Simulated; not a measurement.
# Co2S2: results and run times by method

Co2S2 has 4 atoms, and is taken here with a charge of +1 and with spin multiplicity 2. A run at the PBE0-D4/def2-TZVP level (164 basis functions) needed 19 s, on 4 threads of an AMD EPYC 7R43 (Zen 3). Every run below took under a minute.

Neighbour distances: Co–Co 2.24 Å, Co–S 2.04 Å. Single points, run with an electronic-structure code. Settings: def2-TZVP (164 functions); unrestricted; no search from other starts. Hardware for each run: 4 threads of an AMD EPYC 7R43 (Zen 3).
- PBE-D4 (started from an earlier run): 11 s; energy −3561.01582 hartree
- r²SCAN-D4 (started from an earlier run): 30 s; energy −3561.71384 hartree
- PBE0-D4: 19 s; energy −3561.01231 hartree

No ratio to PBE-D4 is drawn for r²SCAN-D4 or PBE0-D4, because of different settings or a start from an earlier run. ⟨S²⟩ of the unrestricted determinant reaches 3.13, against 0.75 for a pure spin state.

The PBE0-D4 run was launched with `dft run in.yaml --threads 4 --pin off --events-out ev --progress --plain --max-ram 4787MiB`.

Each time is the wall time of a single run on a shared host, where other jobs can slow it. The program was a development build of December 2026, and later builds may differ in speed. Results belong to these settings; their convergence is not shown here.
